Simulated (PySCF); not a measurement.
# Timings for C2HfN2: BLYP and M06-L

C2HfN2 has 5 atoms, and is taken here with a charge of +2 and with spin multiplicity 1. A run at the M06-L level (88 basis functions) finished in 6.4 s in PySCF, on 2 threads of an Intel Xeon 6975P-C (Granite Rapids), building on an earlier run. Every run below took under ten seconds.

Neighbour distances: Hf–N 1.92 Å, C–N 1.23 Å. Single points with forces, computed with PySCF 2.14.0. Settings: Hf def2-SVP with ECP60, N def2-SVP, C def2-SVP (88 functions); density fitting; started from an earlier run. Each run used 2 threads of an Intel Xeon 6975P-C (Granite Rapids).
- BLYP: 3.7 s; energy −232.66286 hartree, HOMO–LUMO gap 0.82 eV
- M06-L: 6.4 s; energy −232.71721 hartree, HOMO–LUMO gap 1.97 eV

No cost ratio is given, because of a start from an earlier run.

The M06-L run was launched with `OMP_NUM_THREADS=2 python run.py`.

Each time is the wall time of a single run on a shared host, where other jobs can slow it. The results hold for the settings shown, and need not be converged.
